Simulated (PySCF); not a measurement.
# C2HBrN2Se at 6 levels of theory: results, times and hardware

C2HBrN2Se (SMILES Brc1nnc[se]1) has 7 atoms, and is taken here as neutral and with spin multiplicity 1. A run at the B3LYP/6-31G* level (132 basis functions) needed 2.0 min in PySCF, on 1 thread of an Intel Xeon at 2.7 GHz. Every run below took under five minutes.

Neighbour distances include: C–Br 1.86 Å, C–Se 1.89 to 1.92 Å, N–N 1.31 Å, C–N 1.28 Å. Single points with forces, run with PySCF 2.14.0. Each run used 1 thread of an Intel Xeon at 2.7 GHz.

| Method | Basis | Energy (hartree) | HOMO–LUMO gap (eV) | Dipole (D) | Wall time | Notes |
| --- | --- | --- | --- | --- | --- | --- |
| SVWN5 | def2-SVPD (170 functions) | −5152.76079 | 3.47 | 3.06 | 1.7 min |  |
| TPSS | def2-SVPD (170 functions) | −5161.13106 | 3.82 | 2.98 | 3.5 min |  |
| r²SCAN | STO-3G (57 functions) | −5104.88307 | 4.16 | 2.67 | 38 s |  |
| HF | aug-cc-pVDZ (173 functions) | −5157.36860 | 11.11 | 3.50 | 1.8 min |  |
| B3LYP | 6-31G* (132 functions) | −5161.43539 | 5.59 | 3.01 | 2.0 min | Cartesian functions |
| PBE0 | def2-SVP (125 functions) | −5160.43676 | 5.87 | 3.19 | 77 s |  |

At the same numerical settings on the same kind of machine, TPSS/def2-SVPD took about 2.1 times as long as SVWN5/def2-SVPD. No ratio to SVWN5/def2-SVPD is drawn for r²SCAN/STO-3G, B3LYP/6-31G* or PBE0/def2-SVP, since the runs differ in settings.

The B3LYP/6-31G* run was launched with `OMP_NUM_THREADS=1 python run.py`.

Times are wall-clock times, each measured once on a host shared with other jobs, which makes it rough. The results hold for the settings shown, and need not be converged.
